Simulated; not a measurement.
# Ga7N7 at 3 levels of theory: results, times and hardware

Ga7N7 has 14 atoms, and is taken here as neutral and with spin multiplicity 1. A run at the PBE0-D4/def2-SVP level (322 basis functions) needed 56 s, on 4 threads of an Arm Neoverse V1, building on an earlier run. Every run below took under a minute.

Neighbour distances: Ga–Ga 2.65 to 2.96 Å, Ga–N 1.85 to 2.08 Å, N–N 1.11 Å. No bond of normal length joins Ga7N5 and N2, which come within 2.89 Å. Single points, run with an electronic-structure code. Settings: def2-SVP (322 functions); no search from other starts; started from an earlier run. Each one ran with 4 threads of an Arm Neoverse V1.
- PBE-D4: 15 s; energy −13852.97476 hartree, HOMO–LUMO gap 1.20 eV
- r²SCAN-D4: 32 s; energy −13855.12192 hartree, HOMO–LUMO gap 1.26 eV
- PBE0-D4 (also forces): 56 s; energy −13853.17554 hartree, HOMO–LUMO gap 2.18 eV, dipole 4.56 D

No ratio to PBE-D4 is drawn for r²SCAN-D4 or PBE0-D4, because of different settings or a start from an earlier run.

The PBE0-D4 run was launched with `dft run in.yaml --threads 4 --pin off --events-out ev --progress --plain --max-ram 6963MiB`.

Times are wall-clock times, each measured once on a host shared with other jobs, which makes it rough. The program was a development build of December 2026, and later builds may differ in speed. The results hold for the settings shown, and need not be converged.
